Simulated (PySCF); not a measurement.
# What LDA and PBE0 cost for C3H6Cl

C3H6Cl (SMILES [CH2-]CCCl) has 10 atoms, and is taken here with a charge of −1 and with spin multiplicity 1. A run at the PBE0-D3(BJ)/ma-def2-TZVP level (182 basis functions) finished in 7.8 s in PySCF, on 1 thread of an Arm Neoverse V1. Every run below took under a minute.

Neighbour distances: C–Cl 1.83 Å, C–C 1.50 to 1.52 Å, C–H 1.10 to 1.13 Å. Single points, run with PySCF 2.14.0 (with in-house routines). Settings: ma-def2-TZVP (182 functions); density fitting. Each one ran with 1 thread of an Arm Neoverse V1.

| Method | Energy (hartree) | HOMO–LUMO gap (eV) | Wall time |
| --- | --- | --- | --- |
| LDA | −575.53774 | 1.14 | 13 s |
| TPSS-D3(BJ) | −578.18474 | 1.13 | 26 s |
| PBE0-D3(BJ) | −577.83621 | 2.26 | 7.8 s |

On like hardware and at like settings, PBE0-D3(BJ) took about 0.62 times as long as LDA. A ratio under one can come from fewer iterations or a quieter host. No ratio to LDA is drawn for TPSS-D3(BJ), since the runs differ in settings. The highest filled level lies above zero in at least one run, where the extra charge is then held only by the finite basis.

Each time is the wall time of a single run on a shared host, where other jobs can slow it. The results hold for the settings shown, and need not be converged.
